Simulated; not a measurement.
# The cost of calculations on TaTe2

TaTe2 has 3 atoms, and is taken here with a charge of +1 and with spin multiplicity 1. A run at the PBE0-D4/def2-TZVP level (140 basis functions) took 2.0 s, on 4 threads of an Arm Neoverse V2, building on an earlier run. Every run below took under ten seconds.

Neighbour distances: Ta–Te 2.68 Å, Te–Te 2.74 Å. Single points, computed with an electronic-structure code. Settings: def2-TZVP (140 functions); no search from other starts; core potential; started from an earlier run. Each one ran with 4 threads of an Arm Neoverse V2.

| Method | Energy (hartree) | HOMO–LUMO gap (eV) | Wall time |
| --- | --- | --- | --- |
| PBE-D4 | −592.81131 | 0.28 | 1.3 s |
| r²SCAN-D4 | −593.00670 | 0.64 | 3.0 s |
| PBE0-D4 | −592.78442 | 2.37 | 2.0 s |

No ratio to PBE-D4 is drawn for r²SCAN-D4 or PBE0-D4, because of a start from an earlier run.

The PBE0-D4 run was launched with `dft run in.yaml --threads 4 --pin off --events-out ev --progress --plain --max-ram 3916MiB`.

Each time is the wall time of a single run on a host shared with other jobs, which makes it rough. The program was a development build of December 2026, and later builds may differ in speed. Results belong to these settings; their convergence is not shown here.
